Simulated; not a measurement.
# C6H14MgO2: results and run times by method

C6H14MgO2 has 23 atoms, and is taken here with a charge of +1 and with spin multiplicity 2. A run at the B3LYP5/ANO-RCC-VTZP level (470 basis functions) finished in 2.4 min, on one NVIDIA H100 GPU and 4 threads of an AMD EPYC 7R13 (Zen 3). Every run below took under five minutes.

Neighbour distances: Mg–O 1.76 Å, C–O 1.38 Å, C–C 1.52 Å, C–H 1.09 to 1.10 Å. Single points with forces, run with an electronic-structure code. Settings: unrestricted.
- BLYP-D3(BJ) (STO-3G, 63 functions): 6.5 s on 4 threads of an AMD EPYC 7R13 (Zen 3); energy −579.83674 hartree
- B3LYP5 (ANO-RCC-VTZP, 470 functions): 2.4 min on one NVIDIA H100 GPU and 4 threads of an AMD EPYC 7R13 (Zen 3); energy −587.79412 hartree

No ratio is drawn from the two times, since the runs differ in hardware and settings.

The B3LYP5/ANO-RCC-VTZP run was launched with `dft run in.yaml --threads 4 --pin off --events-out ev --progress --plain --max-ram 66560MiB --backend cuda --devices 0, --max-vram 37GiB`.

Each time is the wall time of a single run on a host shared with other jobs, which makes it rough. Other jobs may have used the GPU too. The program was a development build of December 2026, and later builds may differ in speed. Unless noted, its times include a search for a lower state from other starts. Results belong to these settings; their convergence is not shown here.
